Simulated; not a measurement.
# Timings for CH2FGeSi: HF and r²SCAN

CH2FGeSi has 6 atoms, and is taken here with a charge of +1 and with spin multiplicity 1. A run at the r²SCAN-D4/def2-SVP level (88 basis functions) needed 3.3 s, on 2 threads of an Intel Xeon at 2.5 GHz (Skylake/Cascade Lake). Every run below took under ten seconds.

Neighbour distances: Ge–C 1.93 Å, Si–F 1.61 Å, Si–C 2.02 Å, C–H 1.10 Å. Single points, computed with an electronic-structure code. Hardware for each run: 2 threads of an Intel Xeon at 2.5 GHz (Skylake/Cascade Lake).
- r²SCAN-D4 (def2-SVP, 88 functions; no search from other starts): 3.3 s; energy −2504.77237 hartree
- HF (STO-3G, 39 functions): 0.78 s; energy −2473.73161 hartree

No ratio is drawn from the two times, since the runs differ in settings.

The r²SCAN-D4/def2-SVP run was launched with `dft run input.yaml --threads 2 --pin off --max-ram 4350MiB --events-out events.jsonl --progress --plain --runs-dir runs`.

Each time is the wall time of a single run on a host shared with other jobs, which makes it rough. The times of the program are those of a development build of December 2026. Unless noted, its times include a search for a lower state from other starts. The results hold for the settings shown, and need not be converged.
